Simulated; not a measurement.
C3H9PSSi2 at 3 levels of theory: results, times and hardware

C3H9PSSi2 (SMILES C#C[SiH2]S[SiH](C)P) has 16 atoms, and is taken here as neutral and with spin multiplicity 1. A run at the CCSD(T)/def2-SVP level (159 basis functions) needed 35 s, on 4 threads of an Arm Neoverse V1.

Neighbour distances include: Si–S 2.14 to 2.17 Å, Si–P 2.26 Å, Si–C 1.84 to 1.87 Å, C–C 1.22 Å. Single points, run with an electronic-structure code. Each run used 4 threads of an Arm Neoverse V1.

Method   Basis                       Energy (hartree)  Correlation energy (hartree)  Wall time  Notes
MP2      def2-TZVPP (387 functions)  −1436.14685       −1.05718                      17 s       23 frozen orbitals
CCSD(T)  def2-SVP (159 functions)    −1435.45447       −0.96095                      35 s       23 frozen orbitals

No cost ratio is given, since the runs differ in settings.

Another geometry was used too. Neighbour distances include: Si–S 2.16 to 2.17 Å, Si–P 2.25 Å, Si–C 1.85 to 1.90 Å, C–C 1.20 Å. Single point, computed with an electronic-structure code. Settings: def2-SVP (159 functions); no search from other starts. r²SCAN-D4 took 3.3 s on 4 threads of an Arm Neoverse V1. Result: energy −1437.59291 hartree.

The CCSD(T)/def2-SVP run was launched with:
    dft run input.yaml --threads 4 --pin off --max-ram 7830MiB --events-out events.jsonl --progress --plain --runs-dir runs

Each time is the wall time of a single run on a shared host, where other jobs can slow it. The program was a development build of December 2026, and later builds may differ in speed. Unless noted, its times include a search for a lower state from other starts. The results hold for the settings shown, and need not be converged.
